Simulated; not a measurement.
# Timings for WN2H3OCl: LDA, CCSD(T) and more

WN2H3OCl (SMILES [NH]=[W](=[NH])([OH])[Cl]) has 8 atoms, and is taken here as neutral and with spin multiplicity 1. A run at the CCSD(T)/def2-TZVPP level (233 basis functions) finished in 3.0 min, on 4 threads of an Arm Neoverse V2.

Neighbour distances include: W–Cl 2.29 Å, W–O 1.89 Å, W–N 1.74 Å, O–H 0.96 Å. Single points, computed with an electronic-structure code. Settings: core potential. Hardware for each run: 4 threads of an Arm Neoverse V2.

| Method | Basis | Energy (hartree) | Correlation energy (hartree) | HOMO–LUMO gap (eV) | Dipole (D) | Wall time | Notes |
| --- | --- | --- | --- | --- | --- | --- | --- |
| LDA | def2-TZVPP (233 functions) | −711.08849 | – | 4.25 | – | 1.1 s |  |
| BLYP-D4 | def2-TZVPP (233 functions) | −714.06891 | – | 4.28 | – | 2.0 s |  |
| B97M-V | def2-TZVPP (233 functions) | −713.93088 | – | 4.81 | – | 7.5 s |  |
| r²SCAN-D4 | def2-TZVPP (233 functions) | −714.01350 | – | 4.71 | 2.66 | 4.2 s | also forces |
| HSE06-D4 | def2-TZVPP (233 functions) | −713.70787 | – | 5.66 | – | 2.7 s |  |
| PBE0-D4 | def2-TZVPP (233 functions) | −713.72482 | – | 6.44 | – | 2.3 s |  |
| ωB97X-V | def2-TZVPP (233 functions) | −713.91243 | – | 10.88 | – | 7.5 s |  |
| PBE-QIDH | def2-TZVPP (233 functions) | −713.51337 | – | – | – | 4.9 s | 8 frozen orbitals |
| MP2 | def2-QZVPP (412 functions) | −713.12955 | −1.49585 | – | – | 13 s | 8 frozen orbitals |
| RPA@PBE | def2-TZVPP (233 functions) | −713.51387 | −1.98277 | – | – | 5.5 s | 8 frozen orbitals |
| CCSD(T) | def2-TZVPP (233 functions) | −713.01306 | −1.40186 | – | – | 3.0 min | 8 frozen orbitals |

On like hardware and at like settings, PBE-QIDH/def2-TZVPP took about 4.2 times as long as LDA/def2-TZVPP, RPA@PBE/def2-TZVPP about 4.8 times and CCSD(T)/def2-TZVPP about 150 times. No ratio to LDA/def2-TZVPP is drawn for r²SCAN-D4/def2-TZVPP or MP2/def2-QZVPP, since the runs differ in settings.

The CCSD(T)/def2-TZVPP run was launched with `dft run in.yaml --threads 4 --pin off --events-out ev --progress --plain --max-ram 10444MiB`.

Times are wall-clock times, each measured once on a host shared with other jobs, which makes it rough. The program was a development build of December 2026, and later builds may differ in speed. Unless noted, its times include a search for a lower state from other starts. The results hold for the settings shown, and need not be converged.
